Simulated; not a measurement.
CH3LiO2: results and run times by method

CH3LiO2 has 7 atoms, and is taken here as neutral and with spin multiplicity 1. A run at the CCSD(T)/def2-TZVPP level (154 basis functions) took 37 s, on 1 thread of an Arm Neoverse V2. Every run below took under a minute.

Neighbour distances include: C–O 1.31 to 1.65 Å, Li–O 1.75 to 1.83 Å, Li–C 2.22 Å, O–H 0.98 Å. Single points, computed with an electronic-structure code. Each run used 1 thread of an Arm Neoverse V2.

Method   Basis                       Energy (hartree)  Correlation energy (hartree)  HOMO–LUMO gap (eV)  Dipole (D)  Wall time  Notes
PBE0     def2-TZVPD (161 functions)  −197.77154        –                             5.64                3.81        5.1 s      also forces
CCSD(T)  def2-TZVPP (154 functions)  −197.64152        −0.74476                      –                   –           37 s       3 frozen orbitals

No cost ratio is given, since the runs differ in settings.

Another geometry was used too. Neighbour distances include: C–O 1.31 to 1.48 Å, Li–O 1.66 to 1.93 Å, Li–C 2.21 Å, O–H 0.96 Å. Single point, run with an electronic-structure code. Settings: def2-SVP (66 functions); no search from other starts. r²SCAN-D4 took 1.6 s on 1 thread of an Arm Neoverse V2. Result: energy −197.65782 hartree.

The CCSD(T)/def2-TZVPP run was launched with:
    dft run input.yaml --threads 1 --pin off --max-ram 2610MiB --events-out events.jsonl --progress --plain --runs-dir runs

Times are wall-clock times, each measured once on a host shared with other jobs, which makes it rough. The program was a development build of December 2026, and later builds may differ in speed. Unless noted, its times include a search for a lower state from other starts. The results hold for the settings shown, and need not be converged.
